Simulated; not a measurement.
What HF and r²SCAN cost for C3H2FMg

C3H2FMg has 7 atoms, and is taken here with a charge of +1 and with spin multiplicity 1. A run at the r²SCAN-D4/def2-SVP level (84 basis functions) took 2.6 s, on 1 thread of an Arm Neoverse V2.

Neighbour distances: Mg–C 2.13 Å, C–F 1.29 Å, C–C 1.32 to 1.49 Å, C–H 1.07 to 1.10 Å. Single points, computed with an electronic-structure code. Each run used 1 thread of an Arm Neoverse V2.

Method     Basis                    Energy (hartree)  Wall time  Notes
r²SCAN-D4  def2-SVP (84 functions)  −414.67642        2.6 s      no search from other starts
HF         STO-3G (31 functions)    −408.23792        0.16 s

No cost ratio is given, since the runs differ in settings.

The r²SCAN-D4/def2-SVP run was launched with:
    dft run input.yaml --threads 1 --pin off --max-ram 2610MiB --events-out events.jsonl --progress --plain --runs-dir runs

Times are wall-clock times, each measured once on a shared host, where other jobs can slow it. The times of the program are those of a development build of December 2026. Unless noted, its times include a search for a lower state from other starts. The results hold for the settings shown, and need not be converged.
